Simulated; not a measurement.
# C4H7FGe: results and run times by method

C4H7FGe (SMILES FC=CC=[CH][GeH3]) has 13 atoms, and is taken here as neutral and with spin multiplicity 1. A run at the r²SCAN-D4/def2-SVP level (137 basis functions) took 5.4 s, on 2 threads of an AMD EPYC (Zen 3). Every run below took under ten seconds.

Neighbour distances include: Ge–C 1.94 Å, C–F 1.34 Å, C–C 1.33 to 1.44 Å, Ge–H 1.49 Å. Single points, computed with an electronic-structure code. Each run used 2 threads of an AMD EPYC (Zen 3).
- r²SCAN-D4 (def2-SVP, 137 functions; no search from other starts): 5.4 s; energy −2332.82398 hartree, HOMO–LUMO gap 4.08 eV
- HF (STO-3G, 50 functions): 0.89 s; energy −2303.42787 hartree

No cost ratio is given, since the runs differ in settings.

The r²SCAN-D4/def2-SVP run was launched with `dft run input.yaml --threads 2 --pin off --max-ram 5220MiB --events-out events.jsonl --progress --plain --runs-dir runs`.

Each time is the wall time of a single run on a host shared with other jobs, which makes it rough. The program was a development build of December 2026, and later builds may differ in speed. Unless noted, its times include a search for a lower state from other starts. The results hold for the settings shown, and need not be converged.
